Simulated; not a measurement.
# BSiH3O2: results and run times by method

BSiH3O2 has 7 atoms, and is taken here as neutral and with spin multiplicity 1. A run at the r²SCAN-D4/def2-SVP level (75 basis functions) needed 2.0 s, on 1 thread of an Arm Neoverse V1.

Neighbour distances include: Si–O 1.56 to 1.57 Å, B–Si 2.15 Å, B–O 1.62 to 1.64 Å, Si–H 1.43 Å. Single points, computed with an electronic-structure code. Each one ran with 1 thread of an Arm Neoverse V1.

| Method | Basis | Energy (hartree) | Wall time | Notes |
| --- | --- | --- | --- | --- |
| r²SCAN-D4 | def2-SVP (75 functions) | −466.28796 | 2.0 s | no search from other starts |
| HF | STO-3G (27 functions) | −459.40895 | 0.14 s |  |

No cost ratio is given, since the runs differ in settings.

The r²SCAN-D4/def2-SVP run was launched with `dft run input.yaml --threads 1 --pin off --max-ram 2610MiB --events-out events.jsonl --progress --plain --runs-dir runs`.

Each time is the wall time of a single run on a shared host, where other jobs can slow it. The times of the program are those of a development build of December 2026. Unless noted, its times include a search for a lower state from other starts. Results belong to these settings; their convergence is not shown here.
